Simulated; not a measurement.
# How long does CCSD(T) take for SiH2O3?

SiH2O3 has 6 atoms, and is taken here as neutral and with spin multiplicity 1. A run at the CCSD(T)/def2-TZVPP level (163 basis functions) took 18 s, on 4 threads of an Arm Neoverse V1, building on an earlier run.

Neighbour distances: Si–O 1.53 to 1.97 Å, O–O 1.52 Å, Si–H 1.49 Å, O–H 0.98 Å. Single points, computed with an electronic-structure code. Settings: no search from other starts; started from an earlier run. Each run used 4 threads of an Arm Neoverse V1.

| Method | Basis | Energy (hartree) | Correlation energy (hartree) | HOMO–LUMO gap (eV) | Dipole (D) | Wall time | Notes |
| --- | --- | --- | --- | --- | --- | --- | --- |
| PBE-D4 | def2-TZVP (142 functions) | −516.05168 | – | 2.71 | 5.27 | 0.95 s | also forces |
| r²SCAN-D4 | def2-TZVP (142 functions) | −516.28770 | – | 3.30 | – | 1.6 s |  |
| HF | def2-TZVP (142 functions) | −514.71271 | – | 13.84 | – | 0.50 s |  |
| HSE06-D4 | def2-TZVP (142 functions) | −516.03984 | – | 4.92 | – | 0.95 s |  |
| PBE0-D4 | def2-TZVP (142 functions) | −516.05580 | – | 5.72 | – | 0.90 s |  |
| CCSD(T) | def2-TZVPP (163 functions) | −515.59731 | −0.88255 | – | – | 18 s | 8 frozen orbitals |

No ratio to PBE-D4/def2-TZVP is drawn for the higher levels, since the runs differ in settings.

The CCSD(T)/def2-TZVPP run was launched with `dft run in.yaml --threads 4 --pin off --events-out ev --progress --plain --max-ram 3916MiB`.

Times are wall-clock times, each measured once on a host shared with other jobs, which makes it rough. The program was a development build of December 2026, and later builds may differ in speed. Results belong to these settings; their convergence is not shown here.
